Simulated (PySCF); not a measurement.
# What KT2 and PBE0 cost for C5H10O

C5H10O (SMILES CC1CCOC1) has 16 atoms, and is taken here as neutral and with spin multiplicity 1. An NMR calculation at the PBE0/pcSseg-1 level (152 basis functions) needed 22 s in PySCF, on 1 thread of an Arm Neoverse V1. Every run below took under a minute.

Neighbour distances: C–O 1.41 Å, C–C 1.52 to 1.54 Å, C–H 1.09 to 1.10 Å. NMR calculations with field gradients, computed with PySCF 2.14.0 (with in-house routines). Settings: density fitting. Each one ran with 1 thread of an Arm Neoverse V1.
- KT2 (pcSseg-1, 152 functions): 27 s; mean C shielding 136.0 ppm, mean H shielding 29.19 ppm, HOMO–LUMO gap 6.21 eV
- OPBE (STO-3G, 40 functions): 6.0 s; mean C shielding 189.2 ppm, mean H shielding 31.30 ppm, HOMO–LUMO gap 8.94 eV
- PBE0 (pcSseg-1, 152 functions; also fields on a grid): 22 s; mean C shielding 138.1 ppm, mean H shielding 29.34 ppm, HOMO–LUMO gap 8.52 eV

No ratio to KT2/pcSseg-1 is drawn for PBE0/pcSseg-1, since the runs differ in settings.

Times are wall-clock times, each measured once on a host shared with other jobs, which makes it rough. Results belong to these settings; their convergence is not shown here.
